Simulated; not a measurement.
# What HF and r²SCAN cost for C3H6FLi

C3H6FLi has 11 atoms, and is taken here as neutral and with spin multiplicity 1. A run at the r²SCAN-D4/def2-SVP level (95 basis functions) took 1.9 s, on 2 threads of an Arm Neoverse V1. Every run below took under ten seconds.

Neighbour distances include: C–F 1.64 Å, C–C 1.51 Å, Li–F 1.71 Å, Li–C 1.92 Å. Single points, computed with an electronic-structure code. Each run used 2 threads of an Arm Neoverse V1.

| Method | Basis | Energy (hartree) | Wall time | Notes |
| --- | --- | --- | --- | --- |
| r²SCAN-D4 | def2-SVP (95 functions) | −224.97784 | 1.9 s | no search from other starts |
| HF | STO-3G (31 functions) | −221.05205 | 0.14 s |  |

No cost ratio is given, since the runs differ in settings.

The r²SCAN-D4/def2-SVP run was launched with `dft run input.yaml --threads 2 --pin off --max-ram 4350MiB --events-out events.jsonl --progress --plain --runs-dir runs`.

Times are wall-clock times, each measured once on a shared host, where other jobs can slow it. The times of the program are those of a development build of December 2026. Unless noted, its times include a search for a lower state from other starts. The results hold for the settings shown, and need not be converged.
